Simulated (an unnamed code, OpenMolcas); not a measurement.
# What B2GP-PLYP cost for C4H6

C4H6 has 10 atoms, and is taken here with a charge of −1 and with spin multiplicity 2. A run at the B2GP-PLYP/def2-SVP level (86 basis functions) needed 4.0 s in the unnamed code, on 4 threads of an Intel Xeon Platinum 8488C (Sapphire Rapids).

Neighbour distances: C–C 1.29 to 1.50 Å, C–H 1.08 to 1.09 Å. Single point, computed with OpenMolcas 26.06. Settings: ANO-L-VTZP (204 functions); unrestricted; RICD fitting; TPSS0. Result: energy −155.98740 hartree.

The highest filled level lies above zero in at least one run, where the extra charge is then held only by the finite basis.

Another geometry was used too. Neighbour distances: C–C 1.30 to 1.50 Å, C–H 1.09 Å. Single point with forces, computed with the unnamed code. Settings: def2-SVP (86 functions); unrestricted. B2GP-PLYP (4 frozen orbitals) took 4.0 s on 4 threads of an Intel Xeon Platinum 8488C (Sapphire Rapids). Result: energy −155.52066 hartree.

The B2GP-PLYP/def2-SVP run was launched with `dft run in.yaml --threads 4 --pin off --events-out ev --progress --plain --max-ram 10444MiB`.

Each time is the wall time of a single run on a shared host, where other jobs can slow it. The times of the unnamed code are those of a development build of December 2026. Unless noted, its times include a search for a lower state from other starts. Results belong to these settings; their convergence is not shown here.
